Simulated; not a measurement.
PtGe5 at 2 levels of theory: results, times and hardware

The system is a crystal of composition PtGe5. A run at the r²SCAN level (12 atoms, 12×12×2 k mesh) took 2.3 min, on 1 thread of an Arm Neoverse V2. Every run below took under five minutes.

Cell: 12 atoms, space group P-3m1, edges of 4.068, 4.068 and 18.424 Å, angles of 90°, 90° and 120°, 22.00 Å³ per atom. Single points with forces and stress, computed with an electronic-structure code. Settings: no spin polarisation. Each one ran with 1 thread of an Arm Neoverse V2.

Method  Basis        k mesh   Gap (eV)  Pressure (GPa)  Largest force (eV/Å)  Wall time
PBE     PAW, 420 eV  6×6×2    none      0.0             0.146                 20 s
r²SCAN  PAW, 500 eV  12×12×2  none      −3.3            0.136                 2.3 min

No cost ratio is given, since the runs differ in settings.

The r²SCAN run was launched with:
    dft run input.yaml --threads 1 --pin off --max-ram 2560MiB --backend cpu --events-out ev --progress --plain --runs-dir out

Each time is the wall time of a single run on a host shared with other jobs, which makes it rough. The program was a development build of December 2026, and later builds may differ in speed. The results hold for the settings shown, and need not be converged.
